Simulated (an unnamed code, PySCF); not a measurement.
# What CCSD(T) cost for C5H8FN

C5H8FN (SMILES [H]N=C(C)CC(=C)F) has 15 atoms, and is taken here as neutral and with spin multiplicity 1. A run at the CCSD(T)/def2-SVP level (138 basis functions) took 80 s in the unnamed code, on 2 threads of an Intel Xeon at 2.5 GHz (Skylake/Cascade Lake).

Neighbour distances include: C–F 1.36 Å, C–N 1.25 Å, C–C 1.32 to 1.53 Å, N–H 1.02 Å. TDDFT calculations with polarisability, computed with PySCF 2.14.0 (with in-house routines). Settings: density fitting. Each run used 1 thread of an Arm Neoverse V1.
- OLYP (def2-SVPD, 207 functions; 1 singlet and 2 triplets; Tamm–Dancoff; also fields on a grid): lowest singlet excitation 4.69 eV, HOMO–LUMO gap 4.35 eV
- CAM-B3LYP (6-31G*, 114 functions; 1 singlet and 2 triplets): lowest singlet excitation 5.40 eV, HOMO–LUMO gap 9.53 eV
- PBE0 (def2-SVPD, 207 functions; 6 singlets and 2 triplets): lowest singlet excitation 5.13 eV, HOMO–LUMO gap 6.72 eV

No ratio to OLYP/def2-SVPD is drawn for CAM-B3LYP/6-31G* or PBE0/def2-SVPD, since the runs differ in settings.

Another geometry was used too. Neighbour distances include: C–F 1.34 Å, C–N 1.27 Å, C–C 1.33 to 1.52 Å, N–H 1.03 Å. Single points, run with the unnamed code. Hardware for each run: 2 threads of an Intel Xeon at 2.5 GHz (Skylake/Cascade Lake).
- MP2 (def2-TZVPP, 329 functions; 7 frozen orbitals): 35 s; energy −349.26065 hartree, correlation energy −1.27166 hartree
- CCSD(T) (def2-SVP, 138 functions; 7 frozen orbitals): 80 s; energy −348.70475 hartree, correlation energy −1.12014 hartree

No ratio is drawn from the two times, since the runs differ in settings.

Another geometry was used too. Neighbour distances include: C–F 1.36 Å, C–N 1.26 Å, C–C 1.32 to 1.51 Å, N–H 1.02 Å. Single point, run with the unnamed code. Settings: def2-SVP (138 functions); no search from other starts. r²SCAN-D4 took 6.6 s on 2 threads of an Intel Xeon at 2.5 GHz (Skylake/Cascade Lake). Result: energy −349.44798 hartree, HOMO–LUMO gap 5.02 eV.

The CCSD(T)/def2-SVP run was launched with `dft run input.yaml --threads 2 --pin off --max-ram 5220MiB --events-out events.jsonl --progress --plain --runs-dir runs`.

Each time is the wall time of a single run on a host shared with other jobs, which makes it rough. The unnamed code was a development build of December 2026, and later builds may differ in speed. Unless noted, its times include a search for a lower state from other starts. Results belong to these settings; their convergence is not shown here.
